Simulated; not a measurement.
# What HF and r²SCAN cost for Si3NH4F

Si3NH4F has 9 atoms, and is taken here as neutral and with spin multiplicity 1. A run at the r²SCAN-D4/def2-SVP level (102 basis functions) finished in 0.96 s, on 2 threads of an Intel Xeon 6975P-C (Granite Rapids). Every run below took under ten seconds.

Neighbour distances include: Si–Si 2.23 Å, Si–F 1.65 Å, Si–N 1.60 Å, Si–H 1.48 to 1.53 Å. No bond of normal length joins SiHF and Si2NH3, which come within 2.54 Å. Single points, computed with an electronic-structure code. Hardware for each run: 2 threads of an Intel Xeon 6975P-C (Granite Rapids).

| Method | Basis | Energy (hartree) | HOMO–LUMO gap (eV) | Wall time | Notes |
| --- | --- | --- | --- | --- | --- |
| r²SCAN-D4 | def2-SVP (102 functions) | −1024.83033 | 2.74 | 0.96 s | no search from other starts |
| HF | STO-3G (41 functions) | −1010.68932 | – | 0.12 s |  |

No ratio is drawn from the two times, since the runs differ in settings.

The r²SCAN-D4/def2-SVP run was launched with `dft run input.yaml --threads 2 --pin off --max-ram 4350MiB --events-out events.jsonl --progress --plain --runs-dir runs`.

Times are wall-clock times, each measured once on a shared host, where other jobs can slow it. The times of the program are those of a development build of December 2026. Unless noted, its times include a search for a lower state from other starts. Results belong to these settings; their convergence is not shown here.
